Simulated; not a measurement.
# How long does HSE06 take for ZnGa32P32?

The system is a supercell of composition ZnGa32P32 with a charge of −1 per cell. A run at the HSE06 level (65 atoms, 1×1×1 shifted k mesh) finished in 2.1 min, on one NVIDIA GB200 GPU and 8 threads of an Arm Neoverse V2. Every run below took under five minutes.

Cell: 65 atoms, edges of 10.877 Å, angles of 90°, 19.80 Å³ per atom. Single point with forces, populations and analysis of states, run with an electronic-structure code. Settings: plane waves to 420 eV with PAW; a 1×1×1 shifted k mesh; spin-polarised; symmetry off. HSE06 took 2.1 min on one NVIDIA GB200 GPU and 8 threads of an Arm Neoverse V2. Result: largest force 0.318 eV/Å.

At one k point in this cell, the results of HSE06 may be off.

Starting cell: 65 atoms, edges of 10.877 Å, angles of 90°, 19.80 Å³ per atom. Its atoms' positions may differ from those above. Relaxation of the atoms, computed with an electronic-structure code. Further output: populations. Settings: plane waves to 420 eV with PAW; a 1×1×1 shifted k mesh; spin-polarised; symmetry off. PBEsol took 7.3 s on one NVIDIA GB200 GPU and 8 threads of an Arm Neoverse V2. Result: gap 0.05 eV, net moment 0.86 μB.

The HSE06 run was launched with `dft run in.yaml --threads 8 --pin off --max-ram 118750MiB --runs-dir r --events-out ev --progress --plain --backend cuda --devices 0, --max-vram 170GiB`.

Each time is the wall time of a single run on a host shared with other jobs, which makes it rough. Other jobs may have used the GPU too. The program was a development build of December 2026, and later builds may differ in speed. With spin, its times can include a search for a lower state. Gaps lie between the cell's highest filled and lowest empty level on the k mesh. Results belong to these settings; their convergence is not shown here.
